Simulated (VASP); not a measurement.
# Tc4 at 2 levels of theory: results, times and hardware

The system is a slab of composition Tc4. A run at the r²SCAN level (4 atoms, 7×7×1 k mesh) needed 3.0 min in VASP, with 1 MPI rank on an Intel Xeon Platinum 8488C (Sapphire Rapids). Every run below took under five minutes.

Cell: 4 atoms, edges of 2.740, 2.740 and 20.597 Å, angles of 90°, 90° and 120°. Single point with forces and stress, computed with VASP 6.6.1. Settings: plane waves to 400 eV with PAW (Tc_pv); a 7×7×1 k mesh; no spin polarisation. PBEsol took 40 s with 1 MPI rank on an Intel Xeon. Result: no gap, largest force 1.715 eV/Å.

The forces show that the atoms are well away from equilibrium.

Another structure of this composition: 4 atoms, edges of 2.758, 2.758 and 22.755 Å, angles of 90°, 90° and 60°. Single point with forces and stress, run with VASP 6.6.1. Settings: plane waves to 440 eV with PAW (Tc_pv); a 7×7×1 k mesh; no spin polarisation. r²SCAN took 3.0 min with 1 MPI rank on an Intel Xeon Platinum 8488C (Sapphire Rapids). Result: no gap, largest force 1.721 eV/Å.

The forces show that the atoms are well away from equilibrium. The time of r²SCAN includes a first step with PBE, which took 45 s. A busy host probably lengthened the run of r²SCAN.

Each step of the r²SCAN run was launched with `mpirun -np 1 vasp_std > vasp.out`.

Times are wall-clock times, each measured once on a host shared with other jobs, which makes it rough. The results hold for the settings shown, and need not be converged.
